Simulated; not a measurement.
# Timings for C5H9FOSi: r²SCAN and PBE0

C5H9FOSi (SMILES CC1(O[SiH2]F)C=CC1) has 17 atoms, and is taken here as neutral and with spin multiplicity 3, which need not be its ground state. A run at the PBE0/def2-SVPD level (242 basis functions) finished in 13 s, on 4 threads of an Arm Neoverse V1.

Neighbour distances include: Si–F 1.64 Å, Si–O 1.67 Å, C–O 1.43 Å, C–C 1.35 to 1.58 Å. Single point, run with an electronic-structure code. Settings: def2-SVPD (242 functions); unrestricted. PBE0 took 13 s on 4 threads of an Arm Neoverse V1. Result: energy −659.52220 hartree.

Another geometry was used too. Neighbour distances include: Si–F 1.61 Å, Si–O 1.60 Å, C–O 1.40 Å, C–C 1.33 to 1.56 Å. Single point, computed with an electronic-structure code. Settings: def2-SVP (161 functions); unrestricted; no search from other starts. r²SCAN-D4 took 5.7 s on 4 threads of an Arm Neoverse V1. Result: energy −659.79423 hartree.

The PBE0/def2-SVPD run was launched with `dft run input.yaml --threads 4 --pin off --max-ram 7830MiB --events-out events.jsonl --progress --plain --runs-dir runs`.

Each time is the wall time of a single run on a host shared with other jobs, which makes it rough. The times of the program are those of a development build of December 2026. Unless noted, its times include a search for a lower state from other starts. Results belong to these settings; their convergence is not shown here.
